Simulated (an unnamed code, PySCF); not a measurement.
# The cost of calculations on C4H5N3OS

C4H5N3OS (SMILES CSc1[nH]nnc1C=O) has 14 atoms, and is taken here as neutral and with spin multiplicity 1.

Neighbour distances include: C–S 1.73 to 1.81 Å, C–O 1.21 Å, N–N 1.26 to 1.34 Å, C–N 1.36 Å. Single points, computed with the unnamed code. Each run used 4 threads of an Arm Neoverse V1.
- r²SCAN-D4 (def2-SVP, 155 functions; no search from other starts): 2.6 s; energy −792.40219 hartree
- HF (STO-3G, 54 functions): 0.26 s; energy −780.70589 hartree

No cost ratio is given, since the runs differ in settings.

Another geometry was used too. Neighbour distances include: C–S 1.73 to 1.81 Å, N–N 1.26 to 1.34 Å, C–O 1.21 Å, C–N 1.36 Å. NMR calculation with field gradients, run with PySCF 2.14.0 (with in-house routines). Settings: pcSseg-1 (185 functions); density fitting; PBE0. Result: mean C shielding 58.7 ppm, mean H shielding 25.41 ppm, HOMO–LUMO gap 5.28 eV.

The r²SCAN-D4/def2-SVP run was launched with `dft run input.yaml --threads 4 --pin off --max-ram 7830MiB --events-out events.jsonl --progress --plain --runs-dir runs`.

Times are wall-clock times, each measured once on a host shared with other jobs, which makes it rough. The unnamed code was a development build of December 2026, and later builds may differ in speed. Unless noted, its times include a search for a lower state from other starts. The results hold for the settings shown, and need not be converged.
